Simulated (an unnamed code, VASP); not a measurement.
# Timings for Mo18HS36: PBE, PBE0 and more

The system is a supercell of composition Mo18HS36 with a charge of −1 per cell. A run at the PBE0 level (55 atoms, 1×1×1 k mesh) took 11 min in VASP, on one NVIDIA H100 GPU and 4 MPI ranks on an AMD EPYC 7R13 (Zen 3).

Cell: 55 atoms, edges of 9.367, 9.367 and 12.083 Å, angles of 90°, 90° and 120°, 16.69 Å³ per atom. Single points with forces and stress, run with VASP 6.6.1. Settings: plane waves to 400 eV with PAW (H, Mo_sv, S); a 1×1×1 k mesh; no spin polarisation.

| Method | Largest force (eV/Å) | Wall time | Hardware | Notes |
| --- | --- | --- | --- | --- |
| PBE | 0.022 | 4.1 min | 1 MPI rank, Intel Xeon (Emerald Rapids) |  |
| PBE0 | 0.545 | 11 min | 1 × NVIDIA H100 + 4 MPI ranks, AMD EPYC 7R13 (Zen 3) | PRECFOCK = Fast |

No cost ratio is given, since the runs differ in hardware and settings. The time of PBE0 includes a first step with PBE, which took 2.9 min. A busy host probably lengthened the run of PBE0.

Cell: 55 atoms, edges of 9.367, 9.367 and 12.083 Å, angles of 90°, 90° and 120°, 16.69 Å³ per atom. Its atoms' positions may differ from those above. Single points with forces, computed with the unnamed code. Settings: a 1×1×1 shifted k mesh; no spin polarisation. Hardware for each run: one NVIDIA H100 GPU and 2 threads of an AMD EPYC 7R13 (Zen 3).

| Method | Basis | Gap (eV) | Largest force (eV/Å) |
| --- | --- | --- | --- |
| PBE | PAW (an earlier set), 550 eV | 0.27 | 0.030 |
| r²SCAN | PAW (an earlier set), 500 eV | 0.31 | 0.421 |

Each step of the PBE0 run was launched with `mpirun -np 4 vasp_gam > vasp.out`.

Times are wall-clock times, each measured once on a shared host, where other jobs can slow it. Other jobs may have used the GPU too. Gaps lie between the cell's highest filled and lowest empty level on the k mesh. The 1×1×1 mesh is coarse, and a denser one would cost more. The results hold for the settings shown, and need not be converged.
